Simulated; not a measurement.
# What wPBEh and PBE0 cost for AlH2SeCl3

AlH2SeCl3 has 7 atoms, and is taken here with a charge of +1 and with spin multiplicity 2. A run at the PBE0/def2-TZVPD level (256 basis functions) took 3.2 min, on 2 threads of an Arm Neoverse V2. Every run below took under five minutes.

Neighbour distances: Al–Se 2.60 Å, Al–Cl 2.11 Å, Se–H 1.47 Å. Single point, computed with an electronic-structure code. Settings: def2-TZVPD (256 functions); unrestricted. PBE0 took 3.2 min on 2 threads of an Arm Neoverse V2. Result: energy −4024.82967 hartree.

Another geometry was used too. Neighbour distances: Al–Se 2.60 Å, Al–Cl 2.10 Å, Se–H 1.47 Å. Single point, run with an electronic-structure code. Settings: def2-mTZVPP (149 functions); restricted open-shell; no search from other starts. wPBEh took 12 s on 4 threads of an Intel Xeon at 2.5 GHz. Result: energy −4024.86197 hartree.

The PBE0/def2-TZVPD run was launched with `dft run input.yaml --threads 2 --pin off --max-ram 5220MiB --events-out events.jsonl --progress --plain --runs-dir runs`.

Times are wall-clock times, each measured once on a host shared with other jobs, which makes it rough. The times of the program are those of a development build of December 2026. Unless noted, its times include a search for a lower state from other starts. Results belong to these settings; their convergence is not shown here.
